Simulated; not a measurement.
# The cost of calculations on Sr31MoO32

The system is a supercell of composition Sr31MoO32 with a charge of +2 per cell. A run at the HSE06 level (64 atoms, 1×1×1 shifted k mesh) took 29 s, on one NVIDIA GB200 GPU and 8 threads of an Arm Neoverse V2. Every run below took under a minute.

Cell: 64 atoms, edges of 10.245 Å, angles of 90°, 16.80 Å³ per atom. Single points with forces, populations and analysis of states, computed with an electronic-structure code. Settings: a 1×1×1 shifted k mesh; spin-polarised; symmetry off. Hardware for each run: one NVIDIA GB200 GPU and 8 threads of an Arm Neoverse V2.
- r²SCAN (plane waves to 500 eV with PAW): 8.6 s; gap 0.83 eV, largest force 0.139 eV/Å, net moment 2.00 μB
- HSE06 (plane waves to 420 eV with PAW): 29 s; gap 2.19 eV, largest force 0.075 eV/Å, net moment 2.00 μB

No cost ratio is given, since the runs differ in settings.

The HSE06 run was launched with `dft run in.yaml --threads 8 --pin off --max-ram 118750MiB --runs-dir r --events-out ev --progress --plain --backend cuda --devices 0, --max-vram 170GiB`.

Each time is the wall time of a single run on a host shared with other jobs, which makes it rough. Other jobs may have used the GPU too. The program was a development build of December 2026, and later builds may differ in speed. With spin, its times can include a search for a lower state. Gaps lie between the cell's highest filled and lowest empty level on the k mesh. Results belong to these settings; their convergence is not shown here.
